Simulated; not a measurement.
# C3H8Cl3NTi: results and run times by method

C3H8Cl3NTi has 16 atoms, and is taken here with a charge of −1 and with spin multiplicity 2. A run at the MP2/x2c-TZVPPall level (426 basis functions) took 43 s, on one NVIDIA H100 GPU and 5 threads of an AMD EPYC 7R13 (Zen 3). Every run below took under a minute.

Neighbour distances include: Ti–Cl 2.19 to 2.20 Å, Ti–N 1.83 Å, C–N 1.46 Å, C–C 1.52 Å. Single points, computed with an electronic-structure code.

| Method | Basis | Energy (hartree) | Correlation energy (hartree) | Wall time | Hardware | Notes |
| --- | --- | --- | --- | --- | --- | --- |
| PBE0-D3(BJ) | 6-31G (118 functions) | −2403.23164 | – | 41 s | 5 threads, AMD EPYC 7R13 (Zen 3) | restricted open-shell; also forces |
| MP2 | x2c-TZVPPall (426 functions) | −2410.13521 | −1.43820 | 43 s | 1 × NVIDIA H100 + 5 threads, AMD EPYC 7R13 (Zen 3) | 28 frozen orbitals; unrestricted |

No cost ratio is given, since the runs differ in hardware and settings.

The MP2/x2c-TZVPPall run was launched with `dft run in.yaml --threads 5 --pin off --events-out ev --progress --plain --max-ram 66560MiB --backend cuda --devices 0, --max-vram 37GiB`.

Each time is the wall time of a single run on a host shared with other jobs, which makes it rough. Other jobs may have used the GPU too. The times of the program are those of a development build of December 2026. Unless noted, its times include a search for a lower state from other starts. The results hold for the settings shown, and need not be converged.
